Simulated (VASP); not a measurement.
# The cost of calculations on InSbO2

The system is a crystal of composition InSbO2. A run at the r²SCAN level (8 atoms, 10×10×4 k mesh) finished in 5.3 min in VASP, with 4 MPI ranks on an AMD EPYC 9R45 (Zen 5). Every run below took under ten minutes.

Cell: 8 atoms, space group P6_3/mmc, edges of 3.343, 3.343 and 13.619 Å, angles of 90°, 90° and 120°, 16.47 Å³ per atom. Single points with forces and stress, run with VASP 6.6.1. Settings: plane waves to 520 eV with PAW (In_d, O, Sb); a 10×10×4 k mesh; no spin polarisation.
- PBE (also bands on a path): 6.6 min with 1 MPI rank on an Intel Xeon 6975P-C (Granite Rapids); no gap, pressure 0.0 GPa, largest force 0.000 eV/Å
- r²SCAN: 5.3 min with 4 MPI ranks on an AMD EPYC 9R45 (Zen 5); no gap, pressure −3.9 GPa, largest force 0.180 eV/Å

No cost ratio is given, since the runs differ in hardware and settings.

The r²SCAN run was launched with `mpirun -np 4 vasp_std > vasp.out`.

Times are wall-clock times, each measured once on a host shared with other jobs, which makes it rough. The results hold for the settings shown, and need not be converged.
